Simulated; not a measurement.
# The cost of calculations on C4H12OSi

C4H12OSi (SMILES CCCC(O)[SiH3]) has 18 atoms, and is taken here as neutral and with spin multiplicity 1. A geometry optimisation at the PBE0/6-31G* level (118 basis functions) took 1.8 min, on 2 threads of an AMD EPYC 7571. Every run below took under five minutes.

Neighbour distances at the start include: Si–C 1.87 Å, C–O 1.41 Å, C–C 1.46 to 1.65 Å, Si–H 1.47 to 1.50 Å. Geometry optimisations, run with an electronic-structure code.
- PBE-D4 (STO-3G, 46 functions): 57 s on 1 thread of an Arm Neoverse V1; energy −517.61133 hartree, dipole 1.19 D
- PBE0 (6-31G*, 118 functions): 1.8 min on 2 threads of an AMD EPYC 7571; energy −523.92245 hartree, dipole 1.60 D

No ratio is drawn from the two times, since the runs differ in hardware and settings.

The PBE0/6-31G* run was launched with `dft run input.yaml --threads 2 --pin off --max-ram 3072MiB --backend cpu --events-out ev --progress --plain --runs-dir out`.

Times are wall-clock times, each measured once on a shared host, where other jobs can slow it. The times of the program are those of a development build of December 2026. Unless noted, its times include a search for a lower state from other starts. The results hold for the settings shown, and need not be converged.
